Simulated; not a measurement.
# What PBE and RPA@PBE cost for Si4F8

Si4F8 has 12 atoms, and is taken here as neutral and with spin multiplicity 1. A run at the RPA@PBE/def2-SVP level (184 basis functions) finished in 6.0 s, on 4 threads of an Arm Neoverse V1, building on an earlier run.

Neighbour distances: Si–Si 2.40 Å, Si–F 1.63 Å. Single points, computed with an electronic-structure code. Settings: no search from other starts. Each run used 4 threads of an Arm Neoverse V1.

| Method | Basis | Energy (hartree) | Correlation energy (hartree) | HOMO–LUMO gap (eV) | Wall time | Notes |
| --- | --- | --- | --- | --- | --- | --- |
| PBE-D4 | def2-SVP (184 functions) | −1954.85685 | – | 2.21 | 2.9 s | started from an earlier run |
| r²SCAN-D4 | def2-TZVP (396 functions) | −1957.21443 | – | 2.38 | 17 s | started from an earlier run; also forces |
| HF | 6-31G (124 functions) | −1951.17917 | – | 10.14 | 1.1 s |  |
| B3LYP-D4 | 6-31G (124 functions) | −1956.79525 | – | 4.23 | 2.9 s |  |
| PBE0-D4 | def2-SVP (184 functions) | −1954.94594 | – | 4.13 | 4.5 s | started from an earlier run |
| MP2 | def2-SVP (184 functions) | −1952.47486 | −1.81552 | – | 3.8 s | 28 frozen orbitals; started from an earlier run |
| RPA@PBE | def2-SVP (184 functions) | −1953.20434 | −2.68961 | – | 6.0 s | 28 frozen orbitals; started from an earlier run |

With matching settings and hardware, B3LYP-D4/6-31G took about 2.8 times as long as HF/6-31G. No ratio to HF/6-31G is drawn for PBE0-D4/def2-SVP, MP2/def2-SVP or RPA@PBE/def2-SVP, since the runs differ in settings.

The RPA@PBE/def2-SVP run was launched with `dft run in.yaml --threads 4 --pin off --events-out ev --progress --plain --max-ram 6963MiB`.

Times are wall-clock times, each measured once on a host shared with other jobs, which makes it rough. The times of the program are those of a development build of December 2026. Results belong to these settings; their convergence is not shown here.
